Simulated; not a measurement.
# GaSi2HCl at 2 levels of theory: results, times and hardware

GaSi2HCl (SMILES [Cl][Ga]1[Si-]=[SiH]1) has 5 atoms, and is taken here with a charge of −1 and with spin multiplicity 3, which need not be its ground state. A run at the r²SCAN-D4/def2-SVPD level (121 basis functions) took 11 s, on 2 threads of an Arm Neoverse V2.

Neighbour distances: Ga–Cl 2.36 Å, Ga–Si 2.59 to 2.69 Å, Si–Si 2.28 Å, Si–H 1.56 Å. Single points, run with an electronic-structure code. Settings: unrestricted. Each run used 2 threads of an Arm Neoverse V2.
- r²SCAN-D4 (def2-SVPD, 121 functions; no search from other starts): 11 s; energy −2964.02544 hartree
- HF (STO-3G, 46 functions): 6.9 s; energy −2927.21278 hartree

No ratio is drawn from the two times, since the runs differ in settings. ⟨S²⟩ of the unrestricted determinant reaches 2.49, against 2.00 for a pure spin state.

The r²SCAN-D4/def2-SVPD run was launched with `dft run input.yaml --threads 2 --pin off --max-ram 4350MiB --events-out events.jsonl --progress --plain --runs-dir runs`.

Each time is the wall time of a single run on a host shared with other jobs, which makes it rough. The times of the program are those of a development build of December 2026. Unless noted, its times include a search for a lower state from other starts. Results belong to these settings; their convergence is not shown here.
